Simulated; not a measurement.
# The cost of calculations on Si2OF

Si2OF has 4 atoms, and is taken here with a charge of +1 and with spin multiplicity 3, which need not be its ground state. A run at the CCSD(T)/def2-TZVPP level (146 basis functions) needed 84 s, on 1 thread of an Arm Neoverse V1. Every run below took under five minutes.

Neighbour distances: Si–F 1.60 Å, Si–O 1.63 to 1.68 Å. Single points, run with an electronic-structure code. Settings: unrestricted. Hardware for each run: 1 thread of an Arm Neoverse V1.
- PBE0 (def2-TZVPD, 166 functions; also forces): 14 s; energy −753.44148 hartree
- CCSD(T) (def2-TZVPP, 146 functions; 12 frozen orbitals): 84 s; energy −752.68568 hartree, correlation energy −0.66866 hartree

No cost ratio is given, since the runs differ in settings.

The CCSD(T)/def2-TZVPP run was launched with `dft run input.yaml --threads 1 --pin off --max-ram 2610MiB --events-out events.jsonl --progress --plain --runs-dir runs`.

Each time is the wall time of a single run on a shared host, where other jobs can slow it. The times of the program are those of a development build of December 2026. Unless noted, its times include a search for a lower state from other starts. Results belong to these settings; their convergence is not shown here.
